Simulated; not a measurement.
What r²SCAN and CCSD(T) cost for C4H6FNSe

C4H6FNSe (SMILES C[Se]C(C)(F)C#N) has 13 atoms, and is taken here as neutral and with spin multiplicity 1. A run at the CCSD(T)/def2-SVP level (146 basis functions) needed 66 s, on 2 threads of an Intel Xeon at 2.7 GHz.

Neighbour distances include: C–Se 1.96 to 2.00 Å, C–F 1.38 Å, C–N 1.16 Å, C–C 1.47 to 1.52 Å. Single points, computed with an electronic-structure code. Each run used 2 threads of an Intel Xeon at 2.7 GHz.

Method   Basis                       Energy (hartree)  Correlation energy (hartree)  Wall time  Notes
MP2      def2-TZVPP (318 functions)  −2710.16580       −1.37713                      18 s       15 frozen orbitals
CCSD(T)  def2-SVP (146 functions)    −2709.32908       −1.20380                      66 s       15 frozen orbitals

No cost ratio is given, since the runs differ in settings.

Another geometry was used too. Neighbour distances include: C–Se 1.95 to 2.03 Å, C–F 1.37 Å, C–N 1.14 Å, C–C 1.44 to 1.52 Å. Single point, computed with an electronic-structure code. Settings: def2-SVP (146 functions); no search from other starts. r²SCAN-D4 took 3.9 s on 2 threads of an Intel Xeon at 2.7 GHz. Result: energy −2711.44864 hartree.

The CCSD(T)/def2-SVP run was launched with:
    dft run input.yaml --threads 2 --pin off --max-ram 5220MiB --events-out events.jsonl --progress --plain --runs-dir runs

Times are wall-clock times, each measured once on a shared host, where other jobs can slow it. The times of the program are those of a development build of December 2026. Unless noted, its times include a search for a lower state from other starts. The results hold for the settings shown, and need not be converged.
